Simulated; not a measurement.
# C6H6O3 at 2 levels of theory: results, times and hardware

C6H6O3 (SMILES C=CC1=CC(=O)OCO1) has 15 atoms, and is taken here as neutral and with spin multiplicity 1. A run at the r²SCAN-D4/def2-SVP level (156 basis functions) took 2.2 s, on 4 threads of an Arm Neoverse V1. Every run below took under ten seconds.

Neighbour distances: C–O 1.20 to 1.40 Å, C–C 1.33 to 1.46 Å, C–H 1.08 to 1.11 Å. Single points, computed with an electronic-structure code. Hardware for each run: 4 threads of an Arm Neoverse V1.
- r²SCAN-D4 (def2-SVP, 156 functions; no search from other starts): 2.2 s; energy −457.30701 hartree
- HF (STO-3G, 51 functions): 0.24 s; energy −449.38720 hartree

No ratio is drawn from the two times, since the runs differ in settings.

The r²SCAN-D4/def2-SVP run was launched with `dft run input.yaml --threads 4 --pin off --max-ram 7830MiB --events-out events.jsonl --progress --plain --runs-dir runs`.

Times are wall-clock times, each measured once on a host shared with other jobs, which makes it rough. The program was a development build of December 2026, and later builds may differ in speed. Unless noted, its times include a search for a lower state from other starts. The results hold for the settings shown, and need not be converged.
